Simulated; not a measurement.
# What SVWN5 and ωB97X cost for CH6OSiZn

CH6OSiZn has 10 atoms, and is taken here with a charge of +1 and with spin multiplicity 2. A run at the ωB97X/def2-SVP level (107 basis functions) needed 11 s, on 4 threads of an Arm Neoverse V1. Every run below took under a minute.

Neighbour distances include: Zn–Si 2.35 Å, Zn–O 1.79 Å, Si–C 1.88 Å, Si–H 1.49 Å. Single point with forces, computed with an electronic-structure code. Settings: def2-mTZVP (116 functions); restricted open-shell. SVWN5 took 8.0 s on 4 threads of an Arm Neoverse V1. Result: energy −2180.56615 hartree.

Another geometry was used too. Neighbour distances include: Zn–Si 2.40 Å, Zn–O 1.79 Å, Si–C 1.83 Å, Si–H 1.44 to 1.58 Å. The geometry need not be a minimum. Single point, run with an electronic-structure code. Settings: def2-SVP (107 functions); unrestricted; density fitting. ωB97X took 11 s on 4 threads of an Arm Neoverse V1. Result: energy −2185.05478 hartree.

The ωB97X/def2-SVP run was launched with `dft run in.yaml --threads 4 --pin off --events-out ev --progress --plain --max-ram 10444MiB`.

Times are wall-clock times, each measured once on a host shared with other jobs, which makes it rough. The program was a development build of December 2026, and later builds may differ in speed. Unless noted, its times include a search for a lower state from other starts. The results hold for the settings shown, and need not be converged.
